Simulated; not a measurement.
# What HF and r²SCAN cost for InAlNH2F

InAlNH2F has 6 atoms, and is taken here as neutral and with spin multiplicity 1. A run at the r²SCAN-D4/def2-SVP level (82 basis functions) needed 1.5 s, on 2 threads of an Intel Xeon Platinum 8259CL (Cascade Lake).

Neighbour distances include: In–Al 2.81 Å, In–N 2.53 Å, Al–F 1.68 Å, Al–N 1.95 Å. Single points, run with an electronic-structure code. Hardware for each run: 2 threads of an Intel Xeon Platinum 8259CL (Cascade Lake).
- r²SCAN-D4 (def2-SVP, 82 functions; no search from other starts; core potential): 1.5 s; energy −588.23475 hartree, HOMO–LUMO gap 1.74 eV
- HF (STO-3G, 48 functions): 0.55 s; energy −6074.81765 hartree

No cost ratio is given, since the runs differ in settings.

The r²SCAN-D4/def2-SVP run was launched with `dft run input.yaml --threads 2 --pin off --max-ram 4350MiB --events-out events.jsonl --progress --plain --runs-dir runs`.

Each time is the wall time of a single run on a shared host, where other jobs can slow it. The times of the program are those of a development build of December 2026. Unless noted, its times include a search for a lower state from other starts. Results belong to these settings; their convergence is not shown here.
